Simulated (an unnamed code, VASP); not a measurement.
# How long does r²SCAN take for NOCl?

The system is a crystal of composition NOCl. A relaxation of cell and atoms at the r²SCAN+rVV10 level (6 atoms, 8×6×4 k mesh) took 76 min in VASP, with 1 MPI rank on an AMD EPYC (Zen 5).

Starting cell: 6 atoms, space group Pmmn, edges of 2.860, 3.629 and 7.472 Å, angles of 90°, 12.92 Å³ per atom. Relaxation of cell and atoms, computed with VASP 6.6.1. Settings: plane waves to 660 eV with PAW (Cl, N, O); an 8×6×4 k mesh; no spin polarisation. r²SCAN+rVV10 took 76 min with 1 MPI rank on an AMD EPYC (Zen 5). Result: relaxed volume 12.65 Å³/atom, gap 0.45 eV.

The time of r²SCAN+rVV10 includes a first relaxation with PBE, which took 18 min.

Starting cell: 6 atoms, space group Pmmn, edges of 3.402, 3.920 and 8.584 Å, angles of 90°, 19.08 Å³ per atom. Relaxation of cell and atoms, run with the unnamed code. Settings: plane waves to 420 eV with PAW; a 6×6×4 k mesh; no spin polarisation; PBEsol. Result: relaxed volume 12.92 Å³/atom, gap 0.29 eV.

Each step of the r²SCAN+rVV10 run was launched with `mpirun -np 1 vasp_std > vasp.out`.

Times are wall-clock times, each measured once on a host shared with other jobs, which makes it rough. Gaps are read on the k mesh, which can miss the band edges. Results belong to these settings; their convergence is not shown here.
